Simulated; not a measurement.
# Timings for GeSiH2ICl: HF and r²SCAN

GeSiH2ICl (SMILES [I][Ge-]1[SiH2][Cl+]1) has 6 atoms, and is taken here as neutral and with spin multiplicity 1. A run at the r²SCAN-D4/def2-SVP level (104 basis functions) finished in 2.2 s, on 2 threads of an Arm Neoverse V2.

Neighbour distances include: Ge–I 2.58 Å, Ge–Cl 2.48 Å, Ge–Si 2.43 Å, Si–Cl 2.27 Å. Single points, run with an electronic-structure code. Each run used 2 threads of an Arm Neoverse V2.
- r²SCAN-D4 (def2-SVP, 104 functions; no search from other starts; core potential): 2.2 s; energy −3125.22367 hartree
- HF (STO-3G, 65 functions): 0.54 s; energy −9643.85513 hartree

No cost ratio is given, since the runs differ in settings.

The r²SCAN-D4/def2-SVP run was launched with `dft run input.yaml --threads 2 --pin off --max-ram 4350MiB --events-out events.jsonl --progress --plain --runs-dir runs`.

Times are wall-clock times, each measured once on a host shared with other jobs, which makes it rough. The program was a development build of December 2026, and later builds may differ in speed. Unless noted, its times include a search for a lower state from other starts. The results hold for the settings shown, and need not be converged.
